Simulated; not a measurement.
# How long does CCSD(T) take for C6H7ClO?

C6H7ClO (SMILES OC1=CC(Cl)=CCC1) has 15 atoms, and is taken here as neutral and with spin multiplicity 1. A run at the CCSD(T)/def2-SVP level (151 basis functions) needed 1.8 min, on 2 threads of an Intel Xeon at 2.5 GHz (Skylake/Cascade Lake).

Neighbour distances include: C–Cl 1.75 Å, C–O 1.36 Å, C–C 1.36 to 1.54 Å, O–H 0.97 Å. Single points, run with an electronic-structure code. Hardware for each run: 2 threads of an Intel Xeon at 2.5 GHz (Skylake/Cascade Lake).
- MP2 (def2-TZVPP, 357 functions; 12 frozen orbitals): 42 s; energy −767.13186 hartree, correlation energy −1.39709 hartree
- CCSD(T) (def2-SVP, 151 functions; 12 frozen orbitals): 1.8 min; energy −766.45675 hartree, correlation energy −1.22535 hartree

No cost ratio is given, since the runs differ in settings.

Another geometry was used too. Neighbour distances include: C–Cl 1.73 Å, C–O 1.36 Å, C–C 1.33 to 1.53 Å, O–H 0.96 Å. Single point, run with an electronic-structure code. Settings: def2-SVP (151 functions); no search from other starts. r²SCAN-D4 took 6.6 s on 2 threads of an Intel Xeon at 2.5 GHz (Skylake/Cascade Lake). Result: energy −767.67233 hartree, HOMO–LUMO gap 3.63 eV.

The CCSD(T)/def2-SVP run was launched with `dft run input.yaml --threads 2 --pin off --max-ram 5220MiB --events-out events.jsonl --progress --plain --runs-dir runs`.

Each time is the wall time of a single run on a shared host, where other jobs can slow it. The times of the program are those of a development build of December 2026. Unless noted, its times include a search for a lower state from other starts. Results belong to these settings; their convergence is not shown here.
